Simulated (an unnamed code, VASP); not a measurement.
# LuF3 at 2 levels of theory: results, times and hardware

The system is a crystal of composition LuF3. A relaxation of cell and atoms at the r²SCAN+rVV10 level (8 atoms, 6×6×8 k mesh) took 1.9 min in the unnamed code, on 4 threads of an Arm Neoverse V2.

Starting cell: 8 atoms, space group Immm, edges of 6.361, 6.361 and 3.830 Å, angles of 107.5°, 107.5° and 117.4°, 14.03 Å³ per atom. Relaxation of cell and atoms, run with the unnamed code. Settings: plane waves to 500 eV with PAW; a 6×6×8 k mesh; no spin polarisation. r²SCAN+rVV10 took 1.9 min on 4 threads of an Arm Neoverse V2. Result: relaxed volume 13.82 Å³/atom, gap 7.12 eV.

The cell is the same as at the start above. Single point with forces and stress, run with VASP 6.6.1. Settings: plane waves to 600 eV with PAW (F, Lu); a 6×6×4 k mesh; no spin polarisation; PBEsol. Result: gap 6.46 eV, pressure 0.6 GPa, largest force 0.104 eV/Å.

The r²SCAN+rVV10 run was launched with `dft run input.yaml --threads 4 --pin off --max-ram 4608MiB --backend cpu --events-out ev --progress --plain --runs-dir out`.

Times are wall-clock times, each measured once on a shared host, where other jobs can slow it. The unnamed code was a development build of December 2026, and later builds may differ in speed. Gaps are read on the k mesh, which can miss the band edges. The results hold for the settings shown, and need not be converged.
